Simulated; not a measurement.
CH3FSSi at 12 levels of theory: results, times and hardware

CH3FSSi (SMILES F[SiH2]C=S) has 7 atoms, and is taken here as neutral and with spin multiplicity 1. A run at the CCSD(T)/def2-TZVPP level (188 basis functions) finished in 47 s, on 2 threads of an Arm Neoverse V1. Every run below took under a minute.

Neighbour distances include: Si–F 1.60 Å, C–S 1.61 Å, Si–C 1.87 Å, Si–H 1.48 Å. Single points, run with an electronic-structure code. Each one ran with 2 threads of an Arm Neoverse V1.

Method      Basis                        Energy (hartree)  Correlation energy (hartree)  HOMO–LUMO gap (eV)  Dipole (D)  Wall time  Notes
LDA         def2-TZVPP (188 functions)   −824.00856        –                             1.53                –           1.2 s
BLYP-D4     def2-TZVPP (188 functions)   −827.53613        –                             1.63                –           1.9 s
B97M-V      def2-TZVPP (188 functions)   −827.33712        –                             2.02                –           8.5 s
r²SCAN-D4   def2-TZVPP (188 functions)   −827.43095        –                             1.88                0.27        4.9 s      also forces
HF          aug-cc-pVTZ (261 functions)  −825.63618        –                             –                   –           2.4 s
HSE06-D4    def2-TZVPP (188 functions)   −827.12515        –                             2.95                –           3.2 s
PBE0-D4     def2-TZVPP (188 functions)   −827.14559        –                             3.73                –           2.7 s
r²SCANh-D4  def2-TZVPP (188 functions)   −827.41949        –                             2.69                –           5.0 s
PBE-QIDH    def2-TZVPP (188 functions)   −826.95400        –                             –                   –           6.0 s      12 frozen orbitals
MP2         def2-QZVPP (344 functions)   −826.41883        −0.75659                      –                   –           17 s       12 frozen orbitals
RPA@PBE     def2-TZVPP (188 functions)   −826.72632        −1.14560                      –                   –           4.3 s      12 frozen orbitals
CCSD(T)     def2-TZVPP (188 functions)   −826.39852        −0.76337                      –                   –           47 s       12 frozen orbitals

On like hardware and at like settings, PBE-QIDH/def2-TZVPP took about 5.0 times as long as LDA/def2-TZVPP, RPA@PBE/def2-TZVPP about 3.5 times and CCSD(T)/def2-TZVPP about 39 times. No ratio to LDA/def2-TZVPP is drawn for r²SCAN-D4/def2-TZVPP or MP2/def2-QZVPP, since the runs differ in settings.

The CCSD(T)/def2-TZVPP run was launched with:
    dft run in.yaml --threads 2 --pin off --events-out ev --progress --plain --max-ram 4352MiB

Times are wall-clock times, each measured once on a shared host, where other jobs can slow it. The program was a development build of December 2026, and later builds may differ in speed. Unless noted, its times include a search for a lower state from other starts. The results hold for the settings shown, and need not be converged.
